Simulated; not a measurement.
# The cost of calculations on Ta24O59Cl

The system is a supercell of composition Ta24O59Cl with a charge of +1 per cell. A run at the HSE06 level (84 atoms, 1×1×1 k mesh) needed 22 s, on one NVIDIA H100 GPU and 4 threads of an AMD EPYC 7R13 (Zen 3), building on an earlier run. Every run below took under a minute.

Cell: 84 atoms, edges of 13.272, 13.272 and 10.709 Å, angles of 90°, 90° and 50.9°, 17.42 Å³ per atom. Single points with forces, run with an electronic-structure code. Settings: a 1×1×1 k mesh; no spin polarisation. Each run used one NVIDIA H100 GPU and 4 threads of an AMD EPYC 7R13 (Zen 3).
- PBEsol (plane waves to 420 eV with PAW (an earlier set); started from an earlier run): 4.2 s; gap 3.02 eV, largest force 0.025 eV/Å
- r²SCAN (plane waves to 500 eV with PAW (an earlier set)): 6.0 s; gap 3.49 eV, largest force 0.161 eV/Å
- HSE06 (plane waves to 420 eV with PAW (an earlier set); started from an earlier run; also populations and analysis of states): 22 s; gap 4.53 eV, largest force 0.343 eV/Å

No ratio to PBEsol is drawn for r²SCAN or HSE06, since the runs differ in settings. The gap is 1.51 eV wider with HSE06 than with PBEsol.

Times are wall-clock times, each measured once on a shared host, where other jobs can slow it. Other jobs may have used the GPU too. The times of the program are those of a development build of December 2026. Gaps lie between the cell's highest filled and lowest empty level on the k mesh. The results hold for the settings shown, and need not be converged.
